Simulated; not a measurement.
# What HF and r²SCAN cost for C2H4Si2

C2H4Si2 (SMILES C=C[Si]#[SiH]) has 8 atoms, and is taken here as neutral and with spin multiplicity 1. A run at the r²SCAN-D4/def2-SVP level (84 basis functions) needed 2.4 s, on 2 threads of an Intel Xeon at 2.5 GHz (Skylake/Cascade Lake). Every run below took under ten seconds.

Neighbour distances include: Si–Si 2.27 Å, Si–C 1.88 Å, C–C 1.33 Å, Si–H 1.52 Å. Single points, computed with an electronic-structure code. Each run used 2 threads of an Intel Xeon at 2.5 GHz (Skylake/Cascade Lake).
- r²SCAN-D4 (def2-SVP, 84 functions; no search from other starts): 2.4 s; energy −657.10888 hartree
- HF (STO-3G, 32 functions): 0.41 s; energy −648.16007 hartree

No cost ratio is given, since the runs differ in settings.

The r²SCAN-D4/def2-SVP run was launched with `dft run input.yaml --threads 2 --pin off --max-ram 4350MiB --events-out events.jsonl --progress --plain --runs-dir runs`.

Times are wall-clock times, each measured once on a host shared with other jobs, which makes it rough. The times of the program are those of a development build of December 2026. Unless noted, its times include a search for a lower state from other starts. Results belong to these settings; their convergence is not shown here.
